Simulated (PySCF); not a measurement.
# How long does PBE0 take for C2H10N2Si?

C2H10N2Si has 15 atoms, and is taken here as neutral and with spin multiplicity 1. An NMR calculation at the PBE0/pcSseg-1 level (142 basis functions) took 19 s in PySCF, on 1 thread of an Arm Neoverse V1.

Neighbour distances include: Si–N 1.77 Å, Si–C 1.85 to 1.96 Å, N–N 1.42 Å, Si–H 1.50 Å. No bond of normal length joins C2H9N2Si and H, which come within 1.38 Å. TDDFT calculation with polarisability and fields on a grid, run with PySCF 2.14.0 (with in-house routines). Settings: def2-SVPD (184 functions); density fitting. CAM-B3LYP (5 singlets and 2 triplets) took 29 s on 1 thread of an Arm Neoverse V1. Result: lowest singlet excitation 5.56 eV, HOMO–LUMO gap 8.50 eV.

The geometry is the same as above. NMR calculation with field gradients and fields on a grid, computed with PySCF 2.14.0 (with in-house routines). Settings: pcSseg-1 (142 functions); density fitting. PBE0 took 19 s on 1 thread of an Arm Neoverse V1. Result: mean C shielding 158.7 ppm, mean H shielding 27.88 ppm, HOMO–LUMO gap 6.45 eV.

Times are wall-clock times, each measured once on a host shared with other jobs, which makes it rough. Results belong to these settings; their convergence is not shown here.
